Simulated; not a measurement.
# How long does HSE06 take for Si96C95?

The system is a supercell of composition Si96C95 with a charge of −1 per cell. A run at the HSE06 level (191 atoms, 1×1×1 shifted k mesh) finished in 2.8 min, on one NVIDIA GB300 GPU and 32 threads of an Arm Neoverse V2. Every run below took under five minutes.

Cell: 191 atoms, edges of 12.312, 15.994 and 10.076 Å, angles of 90°, 10.39 Å³ per atom. Single points with forces, populations and analysis of states, computed with an electronic-structure code. Settings: a 1×1×1 shifted k mesh; spin-polarised; symmetry off. Hardware for each run: one NVIDIA GB300 GPU and 32 threads of an Arm Neoverse V2.
- r²SCAN (plane waves to 500 eV with PAW): 20 s; gap 0.84 eV, largest force 0.086 eV/Å, net moment 3.00 μB
- HSE06 (plane waves to 420 eV with PAW): 2.8 min; largest force 0.087 eV/Å

No ratio is drawn from the two times, since the runs differ in settings. At one k point in this cell, the results of HSE06 may be off.

The HSE06 run was launched with `dft run in.yaml --threads 32 --pin off --max-ram 171000MiB --runs-dir r --events-out ev --progress --plain --backend cuda --devices 0,`.

Times are wall-clock times, each measured once on a shared host, where other jobs can slow it. Other jobs may have used the GPU too. The program was a development build of December 2026, and later builds may differ in speed. With spin, its times can include a search for a lower state. Gaps lie between the cell's highest filled and lowest empty level on the k mesh. The results hold for the settings shown, and need not be converged.
